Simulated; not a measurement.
# How long does CCSD(T) take for Cu5H5?

Cu5H5 has 10 atoms, and is taken here as neutral and with spin multiplicity 1. A run at the CCSD(T)/def2-SVP level (180 basis functions) took 89 s, on 4 threads of an Arm Neoverse V2, building on an earlier run. Every run below took under five minutes.

Neighbour distances: Cu–Cu 2.35 to 2.43 Å, Cu–H 1.52 to 1.71 Å. Single points, computed with an electronic-structure code. Settings: no search from other starts; started from an earlier run. Each run used 4 threads of an Arm Neoverse V2.

| Method | Basis | Energy (hartree) | Correlation energy (hartree) | HOMO–LUMO gap (eV) | Dipole (D) | Wall time | Notes |
| --- | --- | --- | --- | --- | --- | --- | --- |
| PBE-D4 | def2-TZVP (255 functions) | −8204.54702 | – | 2.53 | 3.39 | 7.5 s | also forces |
| r²SCAN-D4 | def2-TZVP (255 functions) | −8205.69717 | – | 2.87 | – | 14 s |  |
| HF | def2-TZVP (255 functions) | −8197.55297 | – | 9.80 | – | 9.0 s |  |
| HSE06-D4 | def2-TZVP (255 functions) | −8204.48538 | – | 3.77 | – | 12 s |  |
| PBE0-D4 | def2-TZVP (255 functions) | −8204.50252 | – | 4.53 | – | 13 s |  |
| CCSD(T) | def2-SVP (180 functions) | −8198.05266 | −1.63723 | – | – | 89 s | 45 frozen orbitals |

No ratio to PBE-D4/def2-TZVP is drawn for the higher levels, since the runs differ in settings.

The CCSD(T)/def2-SVP run was launched with `dft run in.yaml --threads 4 --pin off --events-out ev --progress --plain --max-ram 4787MiB`.

Times are wall-clock times, each measured once on a host shared with other jobs, which makes it rough. The program was a development build of December 2026, and later builds may differ in speed. The results hold for the settings shown, and need not be converged.
